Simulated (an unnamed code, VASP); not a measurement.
# What HSE06 cost for Li8Br3Cl5

The system is a periodic cell of composition Li8Br3Cl5. A run at the HSE06 level (64 atoms, 1×1×1 k mesh) finished in 2.0 min in the unnamed code, on 7 threads of an Arm Neoverse V2.

Cell: 64 atoms, space group P1, edges of 10.408 Å, angles of 90°, 17.61 Å³ per atom. Single point with forces, populations and analysis of states, run with the unnamed code. Settings: plane waves to 420 eV with PAW; a 1×1×1 k mesh; no spin polarisation. HSE06 took 2.0 min on 7 threads of an Arm Neoverse V2. Result: gap 6.82 eV, largest force 0.019 eV/Å.

The cell is the same as above. Single point with forces and stress, run with VASP 6.6.1. Settings: plane waves to 880 eV with PAW (Br, Cl, Li_sv); a 1×1×1 shifted k mesh; no spin polarisation; symmetry off; PBEsol. Result: gap 5.87 eV, pressure 0.0 GPa, largest force 0.030 eV/Å.

The HSE06 run was launched with `dft run in.yaml --threads 7 --pin off --max-ram 13300MiB --runs-dir r --events-out ev --progress --plain`.

Each time is the wall time of a single run on a host shared with other jobs, which makes it rough. The times of the unnamed code are those of a development build of December 2026. Gaps are read on the k mesh, which can miss the band edges. Results belong to these settings; their convergence is not shown here.
